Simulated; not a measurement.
# The cost of calculations on C2H2N2S

C2H2N2S (SMILES c1cnsn1) has 7 atoms, and is taken here as neutral and with spin multiplicity 1. A run at the CCSD(T)/def2-TZVPP level (194 basis functions) needed 18 s, on one NVIDIA H100 GPU and 2 threads of an AMD EPYC 7R13 (Zen 3). Every run below took under five minutes.

Neighbour distances: N–S 1.62 Å, C–N 1.32 Å, C–C 1.41 Å, C–H 1.08 Å. Single points, run with an electronic-structure code.

| Method | Basis | Energy (hartree) | Correlation energy (hartree) | HOMO–LUMO gap (eV) | Dipole (D) | Wall time | Hardware | Notes |
| --- | --- | --- | --- | --- | --- | --- | --- | --- |
| BLYP-D4 | def2-TZVPP (194 functions) | −585.14608 | – | 4.37 | – | 2.1 s | 2 threads, AMD EPYC 7R13 (Zen 3) |  |
| revPBE-D4 | def2-TZVPP (194 functions) | −585.08776 | – | 4.42 | – | 2.1 s | 2 threads, AMD EPYC 7R13 (Zen 3) |  |
| B97M-V | def2-TZVPP (194 functions) | −585.06463 | – | 4.76 | – | 8.5 s | 2 threads, AMD EPYC 7R13 (Zen 3) |  |
| r²SCAN-D4 | def2-TZVPP (194 functions) | −585.05492 | – | 4.71 | 1.48 | 4.5 s | 2 threads, AMD EPYC 7R13 (Zen 3) | also forces |
| CAM-B3LYP-D4 | def2-TZVPP (194 functions) | −585.10229 | – | 8.68 | – | 3.4 s | 2 threads, AMD EPYC 7R13 (Zen 3) |  |
| HSE06-D4 | def2-TZVPP (194 functions) | −584.81530 | – | 5.56 | – | 3.2 s | 2 threads, AMD EPYC 7R13 (Zen 3) |  |
| PBE0-D4 | def2-TZVPP (194 functions) | −584.83199 | – | 6.33 | – | 3.1 s | 2 threads, AMD EPYC 7R13 (Zen 3) |  |
| PBE-QIDH | def2-TZVPP (194 functions) | −584.70695 | – | – | – | 5.5 s | 2 threads, AMD EPYC 7R13 (Zen 3) | 9 frozen orbitals |
| RPA@PBE | def2-TZVPP (194 functions) | −584.69361 | −1.36850 | – | – | 6.5 s | 2 threads, AMD EPYC 7R13 (Zen 3) | 9 frozen orbitals |
| CCSD(T) | cc-pV(D+d)Z (89 functions) | −584.08386 | −0.77287 | – | – | 3.3 s | 2 threads, AMD EPYC 7R13 (Zen 3) | 9 frozen orbitals |
| CCSD(T) | def2-TZVPP (194 functions) | −584.32608 | −0.94646 | – | – | 18 s | 1 × NVIDIA H100 + 2 threads, AMD EPYC 7R13 (Zen 3) | 9 frozen orbitals |

With matching settings and hardware, CAM-B3LYP-D4/def2-TZVPP took about 0.40 times as long as B97M-V/def2-TZVPP, and PBE-QIDH/def2-TZVPP about 0.65 times. A ratio under one can come from fewer iterations or a quieter host. No ratio to B97M-V/def2-TZVPP is drawn for the other higher levels, because of different hardware or settings or possibly different loads on the hosts. A busy host probably lengthened the run of CCSD(T)/def2-TZVPP.

Neighbour distances at the start: N–S 1.67 Å, C–N 1.33 Å, C–C 1.43 Å, C–H 1.10 Å. Geometry optimisations, computed with an electronic-structure code.

| Method | Basis | Energy (hartree) | Dipole (D) | Wall time | Hardware | Notes |
| --- | --- | --- | --- | --- | --- | --- |
| LDA | def2-SVP (84 functions) | −581.88027 | 1.27 | 7.0 s | 2 threads, Arm Neoverse V1 |  |
| r²SCAN-D4 | def2-TZVPP (194 functions) | −585.05518 | 1.50 | 43 s | 4 threads, Intel Xeon at 2.5 GHz (Skylake/Cascade Lake) |  |
| PBE0-D4 | def2-TZVPP (194 functions) | −584.83199 | 1.50 | 38 s | 2 threads, Arm Neoverse V1 |  |
| B2PLYP | def2-TZVPP (194 functions) | −584.90870 | – | 1.8 min | 4 threads, Intel Xeon at 2.5 GHz (Skylake/Cascade Lake) | 9 frozen orbitals |

No ratio to LDA/def2-SVP is drawn for r²SCAN-D4/def2-TZVPP, PBE0-D4/def2-TZVPP or B2PLYP/def2-TZVPP, since the runs differ in hardware or settings.

Neighbour distances at the start: N–S 1.62 Å, C–N 1.32 Å, C–C 1.41 Å, C–H 1.08 Å. Geometry optimisation, computed with an electronic-structure code. Settings: def2-TZVPP (194 functions). MP2 (9 frozen orbitals) took 77 s on 2 threads of an Arm Neoverse V1. Result: energy −584.27013 hartree, correlation energy −0.89534 hartree.

The CCSD(T)/def2-TZVPP run was launched with `dft run in.yaml --threads 2 --pin off --events-out ev --progress --plain --max-ram 32768MiB --backend cuda --devices 0, --max-vram 18GiB`.

Each time is the wall time of a single run on a shared host, where other jobs can slow it. Other jobs may have used the GPU too. The times of the program are those of a development build of December 2026. Unless noted, its times include a search for a lower state from other starts. The results hold for the settings shown, and need not be converged.
